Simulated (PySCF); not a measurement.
How long does PBE0 take for C3H5F3S?

C3H5F3S (SMILES FC(F)(F)CCS) has 12 atoms, and is taken here as neutral and with spin multiplicity 1. An NMR calculation at the PBE0/pcSseg-1 level (151 basis functions) took 17 s in PySCF, on 1 thread of an Intel Xeon Platinum 8488C (Sapphire Rapids). Every run below took under a minute.

Neighbour distances include: C–S 1.83 Å, C–F 1.34 Å, C–C 1.52 Å, S–H 1.33 Å. NMR calculations with field gradients, run with PySCF 2.14.0 (with in-house routines). Settings: pcSseg-1 (151 functions); density fitting. Hardware for each run: 1 thread of an Intel Xeon Platinum 8488C (Sapphire Rapids).

Method     Mean C shielding (ppm)  Mean H shielding (ppm)  HOMO–LUMO gap (eV)  Wall time  Notes
BHandHLYP  120.4                   29.38                   9.74                14 s       continuum solvent, chloroform
PBE0       118.8                   29.44                   7.49                17 s       also fields on a grid

No cost ratio is given, since the runs differ in settings.

Times are wall-clock times, each measured once on a shared host, where other jobs can slow it. Results belong to these settings; their convergence is not shown here.
